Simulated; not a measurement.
# How long does CCSD(T) take for ZnGaH2F?

ZnGaH2F (SMILES [F][Zn][GaH2]) has 5 atoms, and is taken here as neutral and with spin multiplicity 1. A run at the CCSD(T)/def2-TZVPP level (171 basis functions) needed 57 s, on 2 threads of an Arm Neoverse V2.

Neighbour distances: Zn–Ga 2.41 Å, Zn–F 1.77 Å, Ga–H 1.57 Å. Single points, run with an electronic-structure code. Hardware for each run: 2 threads of an Arm Neoverse V2.

| Method | Basis | Energy (hartree) | Correlation energy (hartree) | HOMO–LUMO gap (eV) | Dipole (D) | Wall time | Notes |
| --- | --- | --- | --- | --- | --- | --- | --- |
| LDA | def2-TZVPP (171 functions) | −3798.79286 | – | 3.29 | – | 0.95 s |  |
| BLYP-D4 | def2-TZVPP (171 functions) | −3805.52277 | – | 3.30 | – | 1.8 s |  |
| B97M-V | def2-TZVPP (171 functions) | −3804.60579 | – | 3.61 | – | 8.0 s |  |
| r²SCAN-D4 | def2-TZVPP (171 functions) | −3805.29945 | – | 3.82 | 2.71 | 4.5 s | also forces |
| HSE06-D4 | def2-TZVPP (171 functions) | −3804.76062 | – | 4.35 | – | 2.9 s |  |
| PBE0-D4 | def2-TZVPP (171 functions) | −3804.76719 | – | 5.11 | – | 2.7 s |  |
| r²SCANh-D4 | def2-TZVPP (171 functions) | −3805.26640 | – | 4.46 | – | 4.6 s |  |
| B2PLYP | def2-TZVPP (171 functions) | −3804.66706 | – | – | – | 4.7 s | 19 frozen orbitals |
| MP2 | def2-QZVPP (306 functions) | −3803.10825 | −1.29584 | – | – | 14 s | 19 frozen orbitals |
| RPA@PBE | def2-TZVPP (171 functions) | −3803.01960 | −1.38042 | – | – | 4.2 s | 19 frozen orbitals |
| CCSD(T) | def2-TZVPP (171 functions) | −3802.69981 | −0.97584 | – | – | 57 s | 19 frozen orbitals |

On like hardware and at like settings, B2PLYP/def2-TZVPP took about 2.6 times as long as BLYP-D4/def2-TZVPP, RPA@PBE/def2-TZVPP about 2.3 times and CCSD(T)/def2-TZVPP about 31 times. No ratio to BLYP-D4/def2-TZVPP is drawn for r²SCAN-D4/def2-TZVPP or MP2/def2-QZVPP, since the runs differ in settings.

The CCSD(T)/def2-TZVPP run was launched with `dft run in.yaml --threads 2 --pin off --events-out ev --progress --plain --max-ram 4352MiB`.

Times are wall-clock times, each measured once on a host shared with other jobs, which makes it rough. The times of the program are those of a development build of December 2026. Unless noted, its times include a search for a lower state from other starts. Results belong to these settings; their convergence is not shown here.
